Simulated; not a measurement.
CH4F2OSi: results and run times by method

CH4F2OSi (SMILES O[SiH](F)CF) has 9 atoms, and is taken here as neutral and with spin multiplicity 1. A run at the CCSD(T)/def2-TZVPP level (222 basis functions) needed 66 s, on 4 threads of an Intel Xeon at 2.8 GHz. Every run below took under five minutes.

Neighbour distances include: Si–F 1.60 Å, Si–O 1.63 Å, Si–C 1.88 Å, C–F 1.40 Å. Single points, computed with an electronic-structure code. Each run used 4 threads of an Intel Xeon at 2.8 GHz.

Method      Basis                       Energy (hartree)  Correlation energy (hartree)  HOMO–LUMO gap (eV)  Dipole (D)  Wall time  Notes
LDA         def2-TZVPP (222 functions)  −601.83623        –                             6.25                –           1.1 s
BLYP-D4     def2-TZVPP (222 functions)  −605.14111        –                             6.41                –           1.8 s
B97M-V      def2-TZVPP (222 functions)  −605.00766        –                             7.13                –           6.0 s
r²SCAN-D4   def2-TZVPP (222 functions)  −605.01201        –                             7.18                1.56        3.4 s      also forces
HSE06-D4    def2-TZVPP (222 functions)  −604.72027        –                             8.14                –           2.5 s
PBE0-D4     def2-TZVPP (222 functions)  −604.74082        –                             8.93                –           2.5 s
r²SCANh-D4  def2-TZVPP (222 functions)  −604.99344        –                             8.09                –           3.6 s
PBE-QIDH    def2-TZVPP (222 functions)  −604.61678        –                             –                   –           4.1 s      9 frozen orbitals
MP2         def2-QZVPP (418 functions)  −604.28147        −1.11599                      –                   –           15 s       9 frozen orbitals
RPA@PBE     def2-TZVPP (222 functions)  −604.67605        −1.59907                      –                   –           3.8 s      9 frozen orbitals
CCSD(T)     def2-TZVPP (222 functions)  −604.22445        −1.08329                      –                   –           66 s       9 frozen orbitals

With matching settings and hardware, PBE-QIDH/def2-TZVPP took about 3.6 times as long as LDA/def2-TZVPP, RPA@PBE/def2-TZVPP about 3.3 times and CCSD(T)/def2-TZVPP about 57 times. No ratio to LDA/def2-TZVPP is drawn for r²SCAN-D4/def2-TZVPP or MP2/def2-QZVPP, since the runs differ in settings.

The CCSD(T)/def2-TZVPP run was launched with:
    dft run in.yaml --threads 4 --pin off --events-out ev --progress --plain --max-ram 10444MiB

Times are wall-clock times, each measured once on a host shared with other jobs, which makes it rough. The program was a development build of December 2026, and later builds may differ in speed. Unless noted, its times include a search for a lower state from other starts. Results belong to these settings; their convergence is not shown here.
